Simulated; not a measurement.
C4H7NOSi: results and run times by method

C4H7NOSi (SMILES Cc1nc([SiH3])co1) has 14 atoms, and is taken here as neutral and with spin multiplicity 1. A run at the CCSD(T)/def2-SVP level (137 basis functions) finished in 25 s, on 2 threads of an Intel Xeon Platinum 8488C (Sapphire Rapids). Every run below took under a minute.

Neighbour distances include: Si–C 1.87 Å, C–O 1.36 Å, C–N 1.30 to 1.40 Å, C–C 1.37 to 1.49 Å. Single points, run with an electronic-structure code. Each one ran with 2 threads of an Intel Xeon Platinum 8488C (Sapphire Rapids).

Method   Basis                       Energy (hartree)  Correlation energy (hartree)  Wall time  Notes
MP2      def2-TZVPP (326 functions)  −575.09355        −1.19575                      12 s       11 frozen orbitals
CCSD(T)  def2-SVP (137 functions)    −574.53229        −1.06210                      25 s       11 frozen orbitals

No cost ratio is given, since the runs differ in settings.

Another geometry was used too. Neighbour distances include: Si–C 1.87 Å, C–O 1.35 Å, C–N 1.29 to 1.38 Å, C–C 1.36 to 1.48 Å. Single point, run with an electronic-structure code. Settings: def2-SVP (137 functions); no search from other starts. r²SCAN-D4 took 2.1 s on 2 threads of an Intel Xeon Platinum 8488C (Sapphire Rapids). Result: energy −575.60291 hartree, HOMO–LUMO gap 5.30 eV.

The CCSD(T)/def2-SVP run was launched with:
    dft run input.yaml --threads 2 --pin off --max-ram 5220MiB --events-out events.jsonl --progress --plain --runs-dir runs

Times are wall-clock times, each measured once on a shared host, where other jobs can slow it. The times of the program are those of a development build of December 2026. Unless noted, its times include a search for a lower state from other starts. Results belong to these settings; their convergence is not shown here.
